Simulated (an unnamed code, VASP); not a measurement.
# SnSe at 5 levels of theory: results, times and hardware

The system is a crystal of composition SnSe. A run at the G₀W₀@PBE level (4 atoms, 6×6×2 k mesh) needed 56 min in VASP, with 1 MPI rank on an Intel Xeon.

Cell: 4 atoms, space group P6_3mc, edges of 5.075, 5.075 and 6.174 Å, angles of 90°, 90° and 120°, 34.42 Å³ per atom. Single points, run with VASP 6.6.1. Settings: a 6×6×2 k mesh; no spin polarisation.

| Method | Basis | Gap (eV) | Pressure (GPa) | Largest force (eV/Å) | Wall time | Hardware | Notes |
| --- | --- | --- | --- | --- | --- | --- | --- |
| PBE | PAW (Se, Sn_d), 500 eV | 0.87 | 1.5 | 0.085 | 46 s | 1 MPI rank, Intel Xeon | also forces, stress and fields on a grid |
| r²SCAN | PAW (Se, Sn_d), 520 eV | 0.99 | 0.7 | 0.197 | 3.3 min | 1 MPI rank, Intel Xeon Platinum 8259CL (Cascade Lake) | also forces and stress |
| HSE06 | PAW (Se, Sn_d), 400 eV | 1.26 | 0.7 | 0.175 | 84 min | 1 MPI rank, AMD EPYC (Zen 5) | also forces and stress |
| G₀W₀@PBE | PAW (Se_GW, Sn_d_GW), 500 eV | 1.02 | – | – | 56 min | 1 MPI rank, Intel Xeon | 243 bands; screening to 80 eV; PRECFOCK = Fast |

No ratio to PBE is drawn for r²SCAN, HSE06 or G₀W₀@PBE, since the runs differ in hardware or settings. The 1.02 eV of G₀W₀@PBE is a quasiparticle gap; its starting point has 0.86 eV. The times of r²SCAN and HSE06 include a first step with PBE, which took 38 s and 27 s. Of the 56 min for G₀W₀@PBE, the GW step itself took 38 min.

Starting cell: 4 atoms, space group P6_3mc, edges of 5.105, 5.105 and 6.211 Å, angles of 90°, 90° and 120°, 35.04 Å³ per atom. Relaxations of cell and atoms, computed with the unnamed code. Settings: a 6×6×4 k mesh; no spin polarisation. Each one ran with 2 threads of an Arm Neoverse V1.

| Method | Basis | Relaxed volume (Å³/atom) | Gap (eV) | Notes |
| --- | --- | --- | --- | --- |
| PBEsol | PAW, 420 eV | 32.89 | 0.44 |  |
| r²SCAN | PAW, 500 eV | 34.42 | 1.00 | also fields on a grid |

Each step of the G₀W₀@PBE run was launched with `mpirun -np 1 vasp_std > vasp.out`.

Each time is the wall time of a single run on a host shared with other jobs, which makes it rough. The unnamed code was a development build of December 2026. Gaps are read on the k mesh, which can miss the band edges. Results belong to these settings; their convergence is not shown here.
